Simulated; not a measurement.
# Timings for C6H8O2: PBE, CCSD(T) and more

C6H8O2 has 16 atoms, and is taken here with a charge of +1 and with spin multiplicity 2. A run at the CCSD(T)/def2-TZVPP level (360 basis functions) finished in 2.5 min, on one NVIDIA H100 GPU and 2 threads of an AMD EPYC 7R13 (Zen 3). Every run below took under five minutes.

Neighbour distances: C–O 1.20 Å, C–C 1.51 to 1.52 Å, C–H 1.09 to 1.10 Å. Single points, run with an electronic-structure code. Settings: unrestricted. Each run used one NVIDIA H100 GPU and 2 threads of an AMD EPYC 7R13 (Zen 3).

| Method | Basis | Energy (hartree) | Correlation energy (hartree) | Wall time | Notes |
| --- | --- | --- | --- | --- | --- |
| PBE-D4 | def2-TZVPP (360 functions) | −383.28306 | – | 3.4 s |  |
| r²SCAN-D4 | def2-TZVPP (360 functions) | −383.52046 | – | 5.5 s |  |
| B3LYP-D4 | def2-TZVPP (360 functions) | −383.73815 | – | 6.5 s |  |
| PBE0-D4 | def2-TZVPP (360 functions) | −383.28130 | – | 4.1 s |  |
| ωB97M-V | def2-TZVPP (360 functions) | −383.55577 | – | 13 s |  |
| B2PLYP | def2-TZVPP (360 functions) | −383.38921 | – | 4.1 s | 8 frozen orbitals |
| MP2 | def2-QZVPP (696 functions) | −382.91405 | −1.46266 | 16 s | 8 frozen orbitals |
| CCSD(T) | def2-TZVPP (360 functions) | −382.92622 | −1.49155 | 2.5 min | 8 frozen orbitals |

No ratio to PBE-D4/def2-TZVPP is drawn for the higher levels, because of different settings or searches for a lower state.

The CCSD(T)/def2-TZVPP run was launched with `dft run in.yaml --threads 2 --pin off --events-out ev --progress --plain --max-ram 20480MiB --backend cuda --devices 0, --max-vram 18GiB`.

Times are wall-clock times, each measured once on a shared host, where other jobs can slow it. Other jobs may have used the GPU too. The program was a development build of December 2026, and later builds may differ in speed. Unless noted, its times include a search for a lower state from other starts. Results belong to these settings; their convergence is not shown here.
